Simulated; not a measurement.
# How long does CCSD(T) take for C2H6ClLiSi?

C2H6ClLiSi has 11 atoms, and is taken here as neutral and with spin multiplicity 1. A run at the CCSD(T)/def2-SVP level (103 basis functions) finished in 6.6 s, on 2 threads of an Arm Neoverse V1.

Neighbour distances include: Si–Cl 2.39 Å, Si–C 1.91 Å, Li–Cl 2.19 Å, Li–Si 2.41 Å. Single points, run with an electronic-structure code. Each one ran with 2 threads of an Arm Neoverse V1.

| Method | Basis | Energy (hartree) | Correlation energy (hartree) | HOMO–LUMO gap (eV) | Dipole (D) | Wall time | Notes |
| --- | --- | --- | --- | --- | --- | --- | --- |
| PBE0 | def2-TZVPD (234 functions) | −836.77084 | – | 4.46 | 3.96 | 9.3 s | also forces |
| MP2 | def2-TZVPP (249 functions) | −835.94328 | −0.71103 | – | – | 5.7 s | 12 frozen orbitals |
| CCSD(T) | def2-SVP (103 functions) | −835.48253 | −0.59996 | – | – | 6.6 s | 12 frozen orbitals |

No ratio to PBE0/def2-TZVPD is drawn for MP2/def2-TZVPP or CCSD(T)/def2-SVP, since the runs differ in settings.

The CCSD(T)/def2-SVP run was launched with `dft run input.yaml --threads 2 --pin off --max-ram 4350MiB --events-out events.jsonl --progress --plain --runs-dir runs`.

Times are wall-clock times, each measured once on a shared host, where other jobs can slow it. The times of the program are those of a development build of December 2026. Unless noted, its times include a search for a lower state from other starts. Results belong to these settings; their convergence is not shown here.
